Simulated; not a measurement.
# LiAlBNH4 at 6 levels of theory: results, times and hardware

LiAlBNH4 has 8 atoms, and is taken here as neutral and with spin multiplicity 1. A run at the CCSD(T)/def2-TZVPP level (179 basis functions) needed 29 s, on 2 threads of an Arm Neoverse V2.

Neighbour distances include: Al–N 1.78 Å, Al–B 2.07 Å, Li–Al 2.61 Å, Li–B 2.26 Å. Single points, computed with an electronic-structure code. Settings: def2-TZVPP (179 functions). Each one ran with 2 threads of an Arm Neoverse V2.
- PBE-D4: 1.6 s; energy −331.67353 hartree
- r²SCAN-D4: 3.5 s; energy −331.86181 hartree
- B3LYP-D4: 2.3 s; energy −331.99343 hartree
- PBE0-D4: 2.3 s; energy −331.70942 hartree, HOMO–LUMO gap 2.46 eV
- ωB97M-V: 8.5 s; energy −331.87684 hartree
- CCSD(T) (7 frozen orbitals): 29 s; energy −331.31365 hartree, correlation energy −0.49765 hartree

At the same numerical settings on the same kind of machine, r²SCAN-D4 took about 2.1 times as long as PBE-D4, ωB97M-V about 5.2 times and CCSD(T) about 17 times.

The CCSD(T) run was launched with `dft run in.yaml --threads 2 --pin off --events-out ev --progress --plain --max-ram 4352MiB`.

Times are wall-clock times, each measured once on a shared host, where other jobs can slow it. The times of the program are those of a development build of December 2026. Unless noted, its times include a search for a lower state from other starts. The results hold for the settings shown, and need not be converged.
